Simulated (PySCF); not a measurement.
# Timings for OsH5O6: revPBE, B3LYP and more

OsH5O6 has 12 atoms, and is taken here with a charge of +1 and with spin multiplicity 1. A run at the B3LYP level (141 basis functions) took 7.7 s in PySCF, on 4 threads of an Arm Neoverse V2, building on an earlier run. Every run below took under a minute.

Neighbour distances: Os–O 1.71 to 1.94 Å, O–H 0.99 Å. Single points with forces, computed with PySCF 2.14.0. Settings: Os def2-SVP with ECP60, O def2-SVP, H def2-SVP (141 functions); density fitting; started from an earlier run. Hardware for each run: 4 threads of an Arm Neoverse V2.
- revPBE: 7.7 s; energy −544.34586 hartree, HOMO–LUMO gap 1.91 eV
- M06-L: 13 s; energy −544.35882 hartree, HOMO–LUMO gap 2.06 eV
- B3LYP: 7.7 s; energy −544.35585 hartree, HOMO–LUMO gap 3.43 eV
- TPSSh: 13 s; energy −544.33829 hartree, HOMO–LUMO gap 2.74 eV

No ratio to revPBE is drawn for M06-L, B3LYP or TPSSh, because of a start from an earlier run.

The B3LYP run was launched with `OMP_NUM_THREADS=4 python run.py`.

Each time is the wall time of a single run on a shared host, where other jobs can slow it. Results belong to these settings; their convergence is not shown here.
